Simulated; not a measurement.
# C4H8Si: results and run times by method

C4H8Si (SMILES CC1C=C[SiH2]1) has 13 atoms, and is taken here as neutral and with spin multiplicity 1. A run at the r²SCAN-D4/def2-SVP level (114 basis functions) finished in 2.6 s, on 2 threads of an Intel Xeon at 2.7 GHz. Every run below took under ten seconds.

Neighbour distances: Si–C 1.89 to 1.94 Å, C–C 1.34 to 1.52 Å, Si–H 1.46 Å, C–H 1.08 to 1.09 Å. Single points, run with an electronic-structure code. Hardware for each run: 2 threads of an Intel Xeon at 2.7 GHz.
- r²SCAN-D4 (def2-SVP, 114 functions; no search from other starts): 2.6 s; energy −446.34735 hartree
- HF (STO-3G, 37 functions): 0.28 s; energy −439.83234 hartree

No cost ratio is given, since the runs differ in settings.

The r²SCAN-D4/def2-SVP run was launched with `dft run input.yaml --threads 2 --pin off --max-ram 4350MiB --events-out events.jsonl --progress --plain --runs-dir runs`.

Times are wall-clock times, each measured once on a shared host, where other jobs can slow it. The times of the program are those of a development build of December 2026. Unless noted, its times include a search for a lower state from other starts. The results hold for the settings shown, and need not be converged.
